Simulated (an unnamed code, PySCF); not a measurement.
# C5H7FOSi at 3 levels of theory: results, times and hardware

C5H7FOSi (SMILES COC1=C[SiH2]C=C1F) has 15 atoms, and is taken here as neutral and with spin multiplicity 1.

Neighbour distances include: Si–C 1.87 to 1.88 Å, C–F 1.35 Å, C–O 1.35 to 1.41 Å, C–C 1.33 to 1.47 Å. Single points, computed with the unnamed code. Hardware for each run: 2 threads of an Arm Neoverse V2.

| Method | Basis | Energy (hartree) | HOMO–LUMO gap (eV) | Wall time | Notes |
| --- | --- | --- | --- | --- | --- |
| r²SCAN-D4 | def2-SVP (151 functions) | −658.66609 | 3.69 | 3.0 s | no search from other starts |
| HF | STO-3G (51 functions) | −648.54464 | – | 0.30 s |  |

No cost ratio is given, since the runs differ in settings.

Neighbour distances include: Si–C 1.87 to 1.88 Å, C–F 1.35 Å, C–O 1.35 to 1.41 Å, C–C 1.33 to 1.47 Å. NMR calculation, run with PySCF 2.14.0 (with in-house routines). Settings: pcSseg-1 (178 functions); density fitting; PBE0. Result: mean C shielding 68.5 ppm, mean H shielding 27.40 ppm, HOMO–LUMO gap 5.35 eV.

The r²SCAN-D4/def2-SVP run was launched with `dft run input.yaml --threads 2 --pin off --max-ram 5220MiB --events-out events.jsonl --progress --plain --runs-dir runs`.

Times are wall-clock times, each measured once on a host shared with other jobs, which makes it rough. The unnamed code was a development build of December 2026, and later builds may differ in speed. Unless noted, its times include a search for a lower state from other starts. The results hold for the settings shown, and need not be converged.
